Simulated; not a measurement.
# C3H5N: results and run times by method

C3H5N has 9 atoms, and is taken here with a charge of −1 and with spin multiplicity 2. A run at the CCSD/def2-SVPD level (120 basis functions) needed 8.5 min, on 1 thread of an Arm Neoverse V2. Every run below took under ten minutes.

Neighbour distances: C–N 1.22 Å, C–C 1.31 to 1.50 Å, N–H 1.02 Å, C–H 1.09 Å. Single points, computed with an electronic-structure code. Settings: unrestricted. Each run used 1 thread of an Arm Neoverse V2.

| Method | Basis | Energy (hartree) | Correlation energy (hartree) | Wall time | Notes |
| --- | --- | --- | --- | --- | --- |
| PBE | def2-SVPD (120 functions) | −171.63911 | – | 15 s |  |
| SVWN5 | def2-SVPD (120 functions) | −170.32652 | – | 9.0 s |  |
| HF | def2-SVPD (120 functions) | −170.69745 | – | 14 s |  |
| B3LYP | 6-31G* (70 functions) | −171.92752 | – | 9.0 s |  |
| MP2 | def2-SVPD (120 functions) | −171.30727 | −0.60982 | 13 s | 4 frozen orbitals |
| CCSD | def2-SVPD (120 functions) | −171.34055 | −0.64310 | 8.5 min | 4 frozen orbitals |

No ratio to PBE/def2-SVPD is drawn for B3LYP/6-31G*, MP2/def2-SVPD or CCSD/def2-SVPD, because of different settings or searches for a lower state. The highest filled level lies above zero in at least one run, where the extra charge is then held only by the finite basis. MP2/def2-SVPD gives 95 % of the correlation energy of CCSD/def2-SVPD.

Another geometry was used too. Neighbour distances: C–N 1.20 Å, C–C 1.57 to 1.68 Å, N–H 0.78 Å, C–H 0.94 to 1.27 Å. The geometry need not be a minimum. Single point, run with an electronic-structure code. Settings: STO-3G (25 functions); unrestricted. RPA@HF (4 frozen orbitals) took 0.20 s on 2 threads of an Arm Neoverse V1. Result: energy −168.46331 hartree, correlation energy −0.22624 hartree.

The CCSD/def2-SVPD run was launched with `dft run molecule.yaml --threads 1 --pin off --max-ram 2610MiB --events-out events.jsonl --progress --plain --runs-dir runs`.

Each time is the wall time of a single run on a host shared with other jobs, which makes it rough. The times of the program are those of a development build of December 2026. Unless noted, its times include a search for a lower state from other starts. Results belong to these settings; their convergence is not shown here.
